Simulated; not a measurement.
# The cost of calculations on AlAsH3F3

AlAsH3F3 (SMILES F[As+](F)(F)[AlH3-]) has 8 atoms, and is taken here as neutral and with spin multiplicity 1. A run at the r²SCAN-D4/def2-SVP level (107 basis functions) finished in 2.2 s, on 2 threads of an Arm Neoverse V1. Every run below took under ten seconds.

Neighbour distances: Al–As 2.83 Å, As–F 1.72 to 1.73 Å, Al–H 1.56 to 1.57 Å. Single points, computed with an electronic-structure code. Each one ran with 2 threads of an Arm Neoverse V1.

| Method | Basis | Energy (hartree) | HOMO–LUMO gap (eV) | Wall time | Notes |
| --- | --- | --- | --- | --- | --- |
| r²SCAN-D4 | def2-SVP (107 functions) | −2778.91678 | 5.67 | 2.2 s | no search from other starts |
| HF | STO-3G (45 functions) | −2744.11696 | – | 0.24 s |  |

No cost ratio is given, since the runs differ in settings.

The r²SCAN-D4/def2-SVP run was launched with `dft run input.yaml --threads 2 --pin off --max-ram 5220MiB --events-out events.jsonl --progress --plain --runs-dir runs`.

Each time is the wall time of a single run on a host shared with other jobs, which makes it rough. The times of the program are those of a development build of December 2026. Unless noted, its times include a search for a lower state from other starts. Results belong to these settings; their convergence is not shown here.
